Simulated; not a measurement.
# Al15P15H34 at 2 levels of theory: results, times and hardware

Al15P15H34 has 64 atoms, and is taken here as neutral and with spin multiplicity 3, which need not be its ground state. A run at the PBE0-D4/def2-SVP level (710 basis functions) needed 50 s, on one NVIDIA H100 GPU and 4 threads of an AMD EPYC 7R13 (Zen 3).

Neighbour distances: Al–P 2.31 to 2.44 Å, P–H 1.43 to 1.44 Å, Al–H 1.59 to 1.62 Å. Single points, computed with an electronic-structure code. Settings: def2-SVP (710 functions); unrestricted; no search from other starts; density fitting. Each run used one NVIDIA H100 GPU and 4 threads of an AMD EPYC 7R13 (Zen 3).

| Method | Energy (hartree) | Wall time | Notes |
| --- | --- | --- | --- |
| PBE-D4 | −8770.96874 | 24 s | started from an earlier run |
| PBE0-D4 | −8771.82735 | 50 s |  |

No ratio is drawn from the two times, since the runs differ in settings.

The PBE0-D4 run was launched with `dft run in.yaml --threads 4 --pin off --events-out ev --progress --plain --max-ram 66560MiB --backend cuda --devices 0, --max-vram 37GiB`.

Each time is the wall time of a single run on a shared host, where other jobs can slow it. Other jobs may have used the GPU too. The program was a development build of December 2026, and later builds may differ in speed. The results hold for the settings shown, and need not be converged.
